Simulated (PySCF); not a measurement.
# What B97-2 and PBE0 cost for C7H8NPS

C7H8NPS (SMILES C#Cc1pcsc1N(C)C) has 18 atoms, and is taken here as neutral and with spin multiplicity 1. An NMR calculation at the PBE0/pcSseg-1 level (224 basis functions) took 43 s in PySCF, on 1 thread of an Arm Neoverse V2. Every run below took under a minute.

Neighbour distances include: C–S 1.71 to 1.74 Å, C–P 1.70 to 1.79 Å, C–N 1.37 to 1.45 Å, C–C 1.22 to 1.42 Å. NMR calculations, run with PySCF 2.14.0 (with in-house routines). Settings: pcSseg-1 (224 functions); density fitting. Each one ran with 1 thread of an Arm Neoverse V2.
- B97-2: 42 s; mean C shielding 84.6 ppm, mean H shielding 27.65 ppm, HOMO–LUMO gap 4.49 eV
- PBE0 (continuum solvent, dichloromethane): 43 s; mean C shielding 82.7 ppm, mean H shielding 27.33 ppm, HOMO–LUMO gap 4.64 eV

No ratio is drawn from the two times, since the runs differ in settings.

Times are wall-clock times, each measured once on a host shared with other jobs, which makes it rough. The results hold for the settings shown, and need not be converged.
